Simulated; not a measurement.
# What HF and r²SCAN cost for CHBF

CHBF (SMILES [BH-]#CF) has 4 atoms, and is taken here with a charge of −1 and with spin multiplicity 1. A run at the r²SCAN-D4/def2-SVPD level (71 basis functions) took 0.74 s, on 2 threads of an Arm Neoverse V1. Every run below took under ten seconds.

Neighbour distances: C–F 1.43 Å, B–C 1.31 Å, B–H 1.18 Å. Single points, computed with an electronic-structure code. Each run used 2 threads of an Arm Neoverse V1.

| Method | Basis | Energy (hartree) | Wall time | Notes |
| --- | --- | --- | --- | --- |
| r²SCAN-D4 | def2-SVPD (71 functions) | −163.09876 | 0.74 s | no search from other starts |
| HF | STO-3G (16 functions) | −160.10126 | 0.06 s |  |

No cost ratio is given, since the runs differ in settings.

The r²SCAN-D4/def2-SVPD run was launched with `dft run input.yaml --threads 2 --pin off --max-ram 4350MiB --events-out events.jsonl --progress --plain --runs-dir runs`.

Each time is the wall time of a single run on a shared host, where other jobs can slow it. The program was a development build of December 2026, and later builds may differ in speed. Unless noted, its times include a search for a lower state from other starts. The results hold for the settings shown, and need not be converged.
